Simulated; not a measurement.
The cost of calculations on NaAuSn

The system is a crystal of composition NaAuSn. A relaxation of cell and atoms at the r²SCAN level (12 atoms, 5×7×4 k mesh) took 3.2 min, on 4 threads of an Intel Xeon Platinum 8375C (Ice Lake).

Starting cell: 12 atoms, space group Pnma, edges of 7.476, 4.530 and 8.088 Å, angles of 90°, 22.83 Å³ per atom. Relaxations of cell and atoms, computed with an electronic-structure code. Settings: no spin polarisation.

Method  Basis                         k mesh  Relaxed volume (Å³/atom)  Gap (eV)  Wall time  Hardware
PBE     PAW, 420 eV                   6×8×6   24.27                     none      15 min     1 thread, Arm Neoverse V2
r²SCAN  PAW (an earlier set), 500 eV  5×7×4   23.36                     none      3.2 min    4 threads, Intel Xeon Platinum 8375C (Ice Lake)

No ratio is drawn from the two times, since the runs differ in hardware and settings.

The r²SCAN run was launched with:
    dft run input.yaml --threads 4 --pin off --max-ram 10240MiB --backend cpu --events-out ev --progress --plain --runs-dir out

Each time is the wall time of a single run on a host shared with other jobs, which makes it rough. The times of the program are those of a development build of December 2026. Results belong to these settings; their convergence is not shown here.
